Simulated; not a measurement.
# Timings for Zn10S9Cl2: PBE, MP2 and more

Zn10S9Cl2 has 21 atoms, and is taken here as neutral and with spin multiplicity 1. A run at the MP2/def2-SVP level (508 basis functions) took 15 s, on one NVIDIA H100 GPU and 5 threads of an AMD EPYC 7R13 (Zen 3), building on an earlier run. Every run below took under a minute.

Neighbour distances: Zn–Zn 2.71 to 3.04 Å, Zn–Cl 2.31 to 2.44 Å, Zn–S 2.25 to 2.70 Å. Single points, run with an electronic-structure code. Settings: no search from other starts. Hardware for each run: one NVIDIA H100 GPU and 5 threads of an AMD EPYC 7R13 (Zen 3).

| Method | Basis | Energy (hartree) | Correlation energy (hartree) | HOMO–LUMO gap (eV) | Wall time | Notes |
| --- | --- | --- | --- | --- | --- | --- |
| PBE-D4 | def2-SVP (508 functions) | −22290.61688 | – | 3.37 | 11 s | density fitting; started from an earlier run |
| r²SCAN-D4 | def2-TZVP (887 functions) | −22298.90202 | – | 3.77 | 13 s | density fitting; started from an earlier run |
| HF | STO-3G (279 functions) | −22020.65146 | – | 5.24 | 22 s |  |
| PBE0-D4 | def2-SVP (508 functions) | −22291.28476 | – | 5.24 | 12 s | density fitting; started from an earlier run |
| MP2 | def2-SVP (508 functions) | −22276.41993 | −4.42179 | – | 15 s | 145 frozen orbitals; started from an earlier run |

No ratio to PBE-D4/def2-SVP is drawn for r²SCAN-D4/def2-TZVP, PBE0-D4/def2-SVP or MP2/def2-SVP, because of different settings or a start from an earlier run.

The MP2/def2-SVP run was launched with `dft run in.yaml --threads 5 --pin off --events-out ev --progress --plain --max-ram 66560MiB --backend cuda --devices 0, --max-vram 37GiB`.

Each time is the wall time of a single run on a shared host, where other jobs can slow it. Other jobs may have used the GPU too. The times of the program are those of a development build of December 2026. The results hold for the settings shown, and need not be converged.
